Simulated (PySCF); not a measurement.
# C6H10Ge: results and run times by method

C6H10Ge (SMILES C#[C][GeH2][CH]1CCC1) has 17 atoms, and is taken here as neutral and with spin multiplicity 1. An NMR calculation at the PBE0/pcSseg-1 level (193 basis functions) needed 32 s in PySCF, on 1 thread of an Arm Neoverse V2. Every run below took under a minute.

Neighbour distances: Ge–C 1.91 to 1.95 Å, C–C 1.22 to 1.55 Å, Ge–H 1.54 Å, C–H 1.08 to 1.10 Å. NMR calculations, run with PySCF 2.14.0 (with in-house routines). Settings: pcSseg-1 (193 functions); density fitting. Each run used 1 thread of an Arm Neoverse V2.
- PBE0 (also field gradients): 32 s; mean C shielding 135.9 ppm, mean H shielding 28.74 ppm, HOMO–LUMO gap 8.01 eV
- ωB97X-D: 40 s; mean C shielding 136.8 ppm, mean H shielding 28.92 ppm, HOMO–LUMO gap 11.61 eV

No ratio is drawn from the two times, since the runs differ in settings.

Times are wall-clock times, each measured once on a shared host, where other jobs can slow it. The results hold for the settings shown, and need not be converged.
